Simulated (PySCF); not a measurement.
# C4H7As at 4 levels of theory: results, times and hardware

C4H7As (SMILES C#CC[AsH]C) has 12 atoms, and is taken here as neutral and with spin multiplicity 1. An NMR calculation at the B3LYP/pcSseg-1 level (144 basis functions) took 13 s in PySCF, on 1 thread of an Arm Neoverse V1.

Neighbour distances: C–As 1.96 to 2.00 Å, C–C 1.21 to 1.44 Å, As–H 1.53 Å, C–H 1.07 to 1.10 Å. NMR calculations, run with PySCF 2.14.0 (with in-house routines). Settings: pcSseg-1 (144 functions); density fitting.

| Method | Mean C shielding (ppm) | Mean H shielding (ppm) | HOMO–LUMO gap (eV) | Wall time | Hardware |
| --- | --- | --- | --- | --- | --- |
| BLYP | 131.6 | 29.48 | 5.23 | 20 s | 1 thread, Arm Neoverse V1 |
| PBE | 136.0 | 29.30 | 5.25 | 20 s | 1 thread, Arm Neoverse V1 |
| B3LYP | 135.2 | 29.53 | 6.82 | 13 s | 1 thread, Arm Neoverse V1 |
| PBE0 | 140.1 | 29.39 | 7.24 | 11 s | 1 thread, Arm Neoverse V2 |

With matching settings and hardware, B3LYP took about 0.65 times as long as PBE. A ratio under one can come from fewer iterations or a quieter host. No ratio to PBE is drawn for PBE0, since the runs differ in hardware.

Each time is the wall time of a single run on a host shared with other jobs, which makes it rough. Results belong to these settings; their convergence is not shown here.
